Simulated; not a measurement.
How long does B2GP-PLYP take for C3H6ClF?

C3H6ClF (SMILES CCC(F)Cl) has 11 atoms, and is taken here as neutral and with spin multiplicity 3, which need not be its ground state. A run at the B2GP-PLYP/6-31++G** level (130 basis functions) took 22 s, on 4 threads of an Arm Neoverse N1. Every run below took under a minute.

Neighbour distances: C–Cl 1.79 Å, C–F 1.36 Å, C–C 1.52 to 1.53 Å, C–H 1.09 to 1.10 Å. Single point, run with an electronic-structure code. Settings: def2-SVP (104 functions); unrestricted; no search from other starts. r²SCAN-D4 took 4.8 s on 2 threads of an Arm Neoverse V1. Result: energy −677.25847 hartree.

Another geometry was used too. Neighbour distances: C–Cl 1.98 Å, C–F 1.45 Å, C–C 1.49 to 1.70 Å, C–H 0.97 to 1.12 Å. The geometry need not be a minimum. Single point with forces, run with an electronic-structure code. Settings: 6-31++G** (130 functions); unrestricted; density fitting. B2GP-PLYP (9 frozen orbitals) took 22 s on 4 threads of an Arm Neoverse N1. Result: energy −677.24870 hartree.

The B2GP-PLYP/6-31++G** run was launched with:
    dft run in.yaml --threads 4 --pin off --events-out ev --progress --plain --max-ram 10444MiB

Each time is the wall time of a single run on a host shared with other jobs, which makes it rough. The times of the program are those of a development build of December 2026. Unless noted, its times include a search for a lower state from other starts. Results belong to these settings; their convergence is not shown here.
